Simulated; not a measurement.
# The cost of calculations on C2H2F2I

C2H2F2I (SMILES [CH2][C](F)[I]F) has 7 atoms, and is taken here as neutral and with spin multiplicity 2. A run at the r²SCAN-D4/def2-SVP level (92 basis functions) finished in 3.9 s, on 2 threads of an Arm Neoverse V1.

Neighbour distances include: I–F 2.36 Å, C–I 2.12 Å, C–F 1.33 Å, C–C 1.31 Å. Single points, computed with an electronic-structure code. Settings: unrestricted. Each run used 2 threads of an Arm Neoverse V1.

| Method | Basis | Energy (hartree) | Wall time | Notes |
| --- | --- | --- | --- | --- |
| r²SCAN-D4 | def2-SVP (92 functions) | −574.44235 | 3.9 s | no search from other starts; core potential |
| HF | STO-3G (49 functions) | −7122.61028 | 6.0 s |  |

No cost ratio is given, since the runs differ in settings. ⟨S²⟩ of the unrestricted determinant reaches 0.95, against 0.75 for a pure spin state.

The r²SCAN-D4/def2-SVP run was launched with `dft run input.yaml --threads 2 --pin off --max-ram 4350MiB --events-out events.jsonl --progress --plain --runs-dir runs`.

Times are wall-clock times, each measured once on a shared host, where other jobs can slow it. The times of the program are those of a development build of December 2026. Unless noted, its times include a search for a lower state from other starts. Results belong to these settings; their convergence is not shown here.
